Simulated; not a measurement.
# Timings for CoPH3Cl5: PBE, MP2 and more

CoPH3Cl5 has 10 atoms, and is taken here with a charge of −2 and with spin multiplicity 5, which need not be its ground state. A run at the MP2/def2-TZVPD level (348 basis functions) needed 1.8 min, on 4 threads of an Arm Neoverse N1, building on an earlier run. Every run below took under five minutes.

Neighbour distances: Co–Cl 2.28 to 2.53 Å, Co–P 2.46 Å, P–H 1.41 to 1.43 Å. Single points, run with an electronic-structure code. Settings: unrestricted; no search from other starts; started from an earlier run. Each run used 4 threads of an Arm Neoverse N1.

| Method | Basis | Energy (hartree) | Correlation energy (hartree) | Wall time | Notes |
| --- | --- | --- | --- | --- | --- |
| BLYP-D4 | def2-TZVPD (348 functions) | −4027.35649 | – | 82 s |  |
| PBE-D4 | def2-TZVPD (348 functions) | −4025.94786 | – | 77 s |  |
| r²SCAN-D4 | def2-TZVPD (348 functions) | −4027.08742 | – | 3.4 min |  |
| HF | STO-3G (75 functions) | −3978.20851 | – | 6.0 s |  |
| CAM-B3LYP-D4 | def2-TZVPD (348 functions) | −4027.42031 | – | 3.5 min |  |
| B2PLYP | def2-TZVPD (348 functions) | −4026.24454 | – | 3.4 min | 35 frozen orbitals |
| MP2 | def2-TZVPD (348 functions) | −4023.26732 | −1.63225 | 1.8 min | 35 frozen orbitals |

No ratio to PBE-D4/def2-TZVPD is drawn for the higher levels, because of a start from an earlier run. The highest filled level lies above zero in at least one run, where the extra charge is then held only by the finite basis.

The MP2/def2-TZVPD run was launched with `dft run in.yaml --threads 4 --pin off --events-out ev --progress --plain --max-ram 8704MiB`.

Each time is the wall time of a single run on a shared host, where other jobs can slow it. The times of the program are those of a development build of December 2026. Results belong to these settings; their convergence is not shown here.
